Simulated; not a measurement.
# C2H5BFN at 2 levels of theory: results, times and hardware

C2H5BFN (SMILES BC=C(N)F) has 10 atoms, and is taken here as neutral and with spin multiplicity 3, which need not be its ground state. A run at the B97/def2-SVPD level (143 basis functions) finished in 15 s, on 2 threads of an Intel Xeon Platinum 8259CL (Cascade Lake).

Neighbour distances include: C–F 1.33 Å, C–N 1.34 Å, C–C 1.36 Å, B–C 1.50 Å. Single point with forces, computed with an electronic-structure code. Settings: def2-SVPD (143 functions); unrestricted. B97 took 15 s on 2 threads of an Intel Xeon Platinum 8259CL (Cascade Lake). Result: energy −258.25047 hartree, dipole 6.30 D.

Another geometry was used too. Neighbour distances include: C–F 1.39 Å, C–N 1.41 Å, C–C 1.42 Å, B–C 1.57 Å. The geometry need not be a minimum. Single point, run with an electronic-structure code. Settings: def2-mTZVP (110 functions); unrestricted. RPBE took 4.0 s on 2 threads of an Intel Xeon Platinum 8259CL (Cascade Lake). Result: energy −258.60126 hartree.

The B97/def2-SVPD run was launched with `dft run in.yaml --threads 2 --pin off --events-out ev --progress --plain --max-ram 4352MiB`.

Each time is the wall time of a single run on a host shared with other jobs, which makes it rough. The times of the program are those of a development build of December 2026. Unless noted, its times include a search for a lower state from other starts. Results belong to these settings; their convergence is not shown here.
